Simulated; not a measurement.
# What PBE and CCSD(T) cost for Ag2Te

Ag2Te has 3 atoms, and is taken here with a charge of +1 and with spin multiplicity 4, which need not be its ground state. A run at the CCSD(T)/def2-SVP level (88 basis functions) took 18 s, on 4 threads of an Intel Xeon Platinum 8259CL (Cascade Lake), building on an earlier run. Every run below took under a minute.

Neighbour distances: Ag–Te 3.00 Å, Ag–Ag 2.63 Å. Single points, run with an electronic-structure code. Settings: unrestricted; no search from other starts; core potential; started from an earlier run. Each one ran with 4 threads of an Intel Xeon Platinum 8259CL (Cascade Lake).

| Method | Basis | Energy (hartree) | Correlation energy (hartree) | Wall time | Notes |
| --- | --- | --- | --- | --- | --- |
| PBE-D4 | def2-TZVP (130 functions) | −561.76801 | – | 2.4 s |  |
| B97M-V | def2-TZVP (130 functions) | −561.71668 | – | 8.0 s |  |
| r²SCAN-D4 | def2-TZVP (130 functions) | −561.94801 | – | 4.3 s |  |
| HF | def2-TZVP (130 functions) | −559.03922 | – | 2.7 s |  |
| BHLYP-D4 | def2-TZVP (130 functions) | −561.50358 | – | 5.5 s |  |
| LC-ωPBE | def2-TZVP (130 functions) | −561.80475 | – | 6.0 s |  |
| PBE0-D4 | def2-TZVP (130 functions) | −561.74628 | – | 3.9 s |  |
| MP2 | def2-TZVP (130 functions) | −560.38124 | −1.34202 | 3.0 s | 4 frozen orbitals |
| RPA@PBE | def2-TZVP (130 functions) | −560.71697 | −1.75599 | 5.5 s | 4 frozen orbitals |
| CCSD(T) | def2-SVP (88 functions) | −559.70877 | −0.74626 | 18 s | 4 frozen orbitals |

No ratio to PBE-D4/def2-TZVP is drawn for the higher levels, because of different settings or a start from an earlier run.

The CCSD(T)/def2-SVP run was launched with `dft run in.yaml --threads 4 --pin off --events-out ev --progress --plain --max-ram 3916MiB`.

Each time is the wall time of a single run on a host shared with other jobs, which makes it rough. The times of the program are those of a development build of December 2026. The results hold for the settings shown, and need not be converged.
